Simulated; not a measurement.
# The cost of calculations on GeSiNH2F2

GeSiNH2F2 (SMILES N[Si]=[Ge]([F])[F]) has 7 atoms, and is taken here as neutral and with spin multiplicity 2. A run at the r²SCAN-D4/def2-SVP level (102 basis functions) finished in 2.5 s, on 2 threads of an Intel Xeon 6975P-C (Granite Rapids). Every run below took under ten seconds.

Neighbour distances: Ge–Si 2.70 Å, Ge–F 1.90 Å, Si–N 1.69 Å, N–H 1.01 Å. Single points, computed with an electronic-structure code. Settings: unrestricted. Each run used 2 threads of an Intel Xeon 6975P-C (Granite Rapids).
- r²SCAN-D4 (def2-SVP, 102 functions; no search from other starts): 2.5 s; energy −2621.48582 hartree
- HF (STO-3G, 44 functions): 0.42 s; energy −2588.25386 hartree

No ratio is drawn from the two times, since the runs differ in settings.

The r²SCAN-D4/def2-SVP run was launched with `dft run input.yaml --threads 2 --pin off --max-ram 4350MiB --events-out events.jsonl --progress --plain --runs-dir runs`.

Times are wall-clock times, each measured once on a host shared with other jobs, which makes it rough. The times of the program are those of a development build of December 2026. Unless noted, its times include a search for a lower state from other starts. Results belong to these settings; their convergence is not shown here.
